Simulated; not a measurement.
# Timings for C4H8O2: r²SCAN, CCSD(T) and more

C4H8O2 (SMILES OC1(O)CCC1) has 14 atoms, and is taken here as neutral and with spin multiplicity 1. A run at the CCSD(T)/def2-SVP level (124 basis functions) needed 59 s, on 2 threads of an AMD EPYC (Zen 3).

Neighbour distances: C–O 1.40 to 1.41 Å, C–C 1.55 to 1.57 Å, O–H 0.97 to 0.98 Å, C–H 1.11 Å. Single points, run with an electronic-structure code. Each run used 2 threads of an AMD EPYC (Zen 3).

| Method | Basis | Energy (hartree) | Correlation energy (hartree) | Wall time | Notes |
| --- | --- | --- | --- | --- | --- |
| MP2 | def2-TZVPP (298 functions) | −307.10377 | −1.15900 | 31 s | 6 frozen orbitals |
| CCSD(T) | def2-SVP (124 functions) | −306.60014 | −1.01125 | 59 s | 6 frozen orbitals |

No cost ratio is given, since the runs differ in settings.

Another geometry was used too. Neighbour distances: C–O 1.39 Å, C–C 1.54 to 1.56 Å, O–H 0.96 Å, C–H 1.09 Å. Single point, run with an electronic-structure code. Settings: def2-SVP (124 functions); no search from other starts. r²SCAN-D4 took 8.2 s on 2 threads of an AMD EPYC (Zen 3). Result: energy −307.24906 hartree, HOMO–LUMO gap 6.76 eV.

The CCSD(T)/def2-SVP run was launched with `dft run input.yaml --threads 2 --pin off --max-ram 5220MiB --events-out events.jsonl --progress --plain --runs-dir runs`.

Times are wall-clock times, each measured once on a host shared with other jobs, which makes it rough. The times of the program are those of a development build of December 2026. Unless noted, its times include a search for a lower state from other starts. The results hold for the settings shown, and need not be converged.
